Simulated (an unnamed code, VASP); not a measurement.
# Timings for Au2TeO3: r²SCAN

The system is a crystal of composition Au2TeO3. A relaxation of cell and atoms at the r²SCAN+rVV10 level (6 atoms, 6×6×4 k mesh) finished in 1.9 h in VASP, with 1 MPI rank on an AMD EPYC (Zen 5).

Starting cell: 6 atoms, space group Cmmm, edges of 4.138, 4.138 and 5.924 Å, angles of 90°, 90° and 96.4°, 16.80 Å³ per atom. Relaxation of cell and atoms, computed with VASP 6.6.1. Settings: plane waves to 660 eV with PAW (Au, O, Te); a 6×6×4 k mesh; no spin polarisation. r²SCAN+rVV10 took 1.9 h with 1 MPI rank on an AMD EPYC (Zen 5). Result: relaxed volume 16.78 Å³/atom, no gap.

The time of r²SCAN+rVV10 includes a first relaxation with PBE, which took 24 min.

Starting cell: 6 atoms, space group P1, edges of 4.166, 4.157 and 5.805 Å, angles of 89.7°, 90.2° and 97.2°, 16.62 Å³ per atom. Relaxation of cell and atoms, computed with the unnamed code. Settings: plane waves to 420 eV with PAW; a 4×4×4 k mesh; no spin polarisation; PBEsol. Result: relaxed volume 16.36 Å³/atom, no gap.

Each step of the r²SCAN+rVV10 run was launched with `mpirun -np 1 vasp_std > vasp.out`.

Times are wall-clock times, each measured once on a host shared with other jobs, which makes it rough. Results belong to these settings; their convergence is not shown here.
